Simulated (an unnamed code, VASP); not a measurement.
# Timings for MgY2Al: r²SCAN

The system is a crystal of composition MgY2Al. A relaxation of cell and atoms at the r²SCAN level (4 atoms, 12×12×12 k mesh) took 45 s in the unnamed code, on 1 thread of an Arm Neoverse V2.

Starting cell: 4 atoms, space group Fm-3m, edges of 5.205 Å, angles of 60°, 24.93 Å³ per atom. Relaxation of cell and atoms, computed with the unnamed code. Settings: plane waves to 500 eV with PAW; a 12×12×12 k mesh; no spin polarisation. r²SCAN took 45 s on 1 thread of an Arm Neoverse V2. Result: relaxed volume 25.04 Å³/atom, no gap.

The cell is the same as at the start above. Single point with fields on a grid, run with VASP 6.6.1. Settings: plane waves to 600 eV with PAW (Al, Mg, Y_sv); a 4×4×4 k mesh; no spin polarisation; PBE. Result: no gap, pressure 0.1 GPa.

The r²SCAN run was launched with `dft run input.yaml --threads 1 --pin off --max-ram 2560MiB --backend cpu --events-out ev --progress --plain --runs-dir out`.

Each time is the wall time of a single run on a shared host, where other jobs can slow it. The unnamed code was a development build of December 2026, and later builds may differ in speed. Results belong to these settings; their convergence is not shown here.
